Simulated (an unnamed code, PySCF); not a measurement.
# What LDA and CCSD(T) cost for C2HNO2

C2HNO2 (SMILES N#COC=O) has 6 atoms, and is taken here as neutral and with spin multiplicity 1. A run at the CCSD(T)/def2-TZVPP level (169 basis functions) took 48 s in the unnamed code, on 2 threads of an Arm Neoverse V1.

Neighbour distances: C–O 1.18 to 1.40 Å, C–N 1.15 Å, C–H 1.09 Å. Single points, run with the unnamed code. Hardware for each run: 2 threads of an Arm Neoverse V1.

| Method | Basis | Energy (hartree) | Correlation energy (hartree) | HOMO–LUMO gap (eV) | Dipole (D) | Wall time | Notes |
| --- | --- | --- | --- | --- | --- | --- | --- |
| LDA | def2-TZVPP (169 functions) | −279.88662 | – | 5.21 | – | 0.85 s |  |
| revPBE-D4 | def2-TZVPP (169 functions) | −282.02025 | – | 5.28 | – | 1.4 s |  |
| B97M-V | def2-TZVPP (169 functions) | −282.02780 | – | 5.88 | – | 6.0 s |  |
| r²SCAN-D4 | def2-TZVPP (169 functions) | −281.93660 | – | 5.75 | 4.34 | 3.5 s | also forces |
| HSE06-D4 | def2-TZVPP (169 functions) | −281.75654 | – | 6.99 | – | 2.0 s |  |
| PBE0-D4 | def2-TZVPP (169 functions) | −281.76961 | – | 7.78 | – | 1.9 s |  |
| r²SCAN0-D4 | def2-TZVPP (169 functions) | −281.88643 | – | 8.12 | – | 3.4 s |  |
| B2PLYP | def2-TZVPP (169 functions) | −281.88954 | – | – | – | 4.1 s | 5 frozen orbitals |
| MP2 | def2-QZVPP (315 functions) | −281.59467 | −1.01342 | – | – | 12 s | 5 frozen orbitals |
| RPA@PBE | def2-TZVPP (169 functions) | −281.93889 | −1.43089 | – | – | 3.5 s | 5 frozen orbitals |
| CCSD(T) | def2-TZVPP (169 functions) | −281.55880 | −0.98944 | – | – | 48 s | 5 frozen orbitals |

With matching settings and hardware, B2PLYP/def2-TZVPP took about 3.0 times as long as revPBE-D4/def2-TZVPP, RPA@PBE/def2-TZVPP about 2.6 times and CCSD(T)/def2-TZVPP about 35 times. No ratio to revPBE-D4/def2-TZVPP is drawn for r²SCAN-D4/def2-TZVPP or MP2/def2-QZVPP, since the runs differ in settings.

Neighbour distances: C–O 1.18 to 1.40 Å, C–N 1.15 Å, C–H 1.09 Å. Single point, run with PySCF 2.14.0. Settings: ma-def2-TZVP (181 functions), G₀W₀@PBE0. Result: HOMO–LUMO gap 12.65 eV.

The GW gap is that between quasiparticle levels.

The CCSD(T)/def2-TZVPP run was launched with `dft run in.yaml --threads 2 --pin off --events-out ev --progress --plain --max-ram 4352MiB`.

Each time is the wall time of a single run on a host shared with other jobs, which makes it rough. The times of the unnamed code are those of a development build of December 2026. Unless noted, its times include a search for a lower state from other starts. Results belong to these settings; their convergence is not shown here.
